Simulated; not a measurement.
# What PBE and r²SCAN cost for Cs2HfI6

The system is a crystal of composition Cs2HfI6. A run at the r²SCAN level (9 atoms, 4×4×4 k mesh) needed 20 s, on 2 threads of an Arm Neoverse V2.

Cell: 9 atoms, space group Fm-3m, edges of 8.347 Å, angles of 60°, 45.70 Å³ per atom. Single points with forces and stress, run with an electronic-structure code. Settings: a 4×4×4 k mesh; no spin polarisation. Each run used 2 threads of an Arm Neoverse V2.

| Method | Basis | Gap (eV) | Pressure (GPa) | Largest force (eV/Å) | Wall time | Notes |
| --- | --- | --- | --- | --- | --- | --- |
| PBE | PAW, 420 eV | 2.17 | 0.5 | 0.046 | 13 s | also bands on a path |
| r²SCAN | PAW, 500 eV | 2.51 | 0.0 | 0.001 | 20 s |  |

No cost ratio is given, since the runs differ in settings.

The r²SCAN run was launched with `dft run input.yaml --threads 2 --pin off --max-ram 3686MiB --backend cpu --events-out ev --progress --plain --runs-dir out`.

Each time is the wall time of a single run on a host shared with other jobs, which makes it rough. The program was a development build of December 2026, and later builds may differ in speed. Gaps are read on the k mesh, which can miss the band edges. Results belong to these settings; their convergence is not shown here.
